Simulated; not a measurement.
# What PBE and PBE0 cost for Ru3H3

Ru3H3 has 6 atoms, and is taken here as neutral and with spin multiplicity 2. A run at the PBE0-D4/def2-TZVP level (138 basis functions) took 14 s, on 4 threads of an Arm Neoverse V1, building on an earlier run.

Neighbour distances: Ru–Ru 2.23 to 2.53 Å, Ru–H 1.55 to 1.72 Å. Single points, run with an electronic-structure code. Settings: def2-TZVP (138 functions); unrestricted; no search from other starts; core potential; started from an earlier run. Each run used 4 threads of an Arm Neoverse V1.
- PBE-D4: 8.0 s; energy −286.53728 hartree
- r²SCAN-D4: 29 s; energy −286.54391 hartree
- PBE0-D4: 14 s; energy −286.34672 hartree

No ratio to PBE-D4 is drawn for r²SCAN-D4 or PBE0-D4, because of a start from an earlier run. ⟨S²⟩ of the unrestricted determinant reaches 2.18, against 0.75 for a pure spin state.

The PBE0-D4 run was launched with `dft run in.yaml --threads 4 --pin off --events-out ev --progress --plain --max-ram 3916MiB`.

Each time is the wall time of a single run on a host shared with other jobs, which makes it rough. The times of the program are those of a development build of December 2026. Results belong to these settings; their convergence is not shown here.
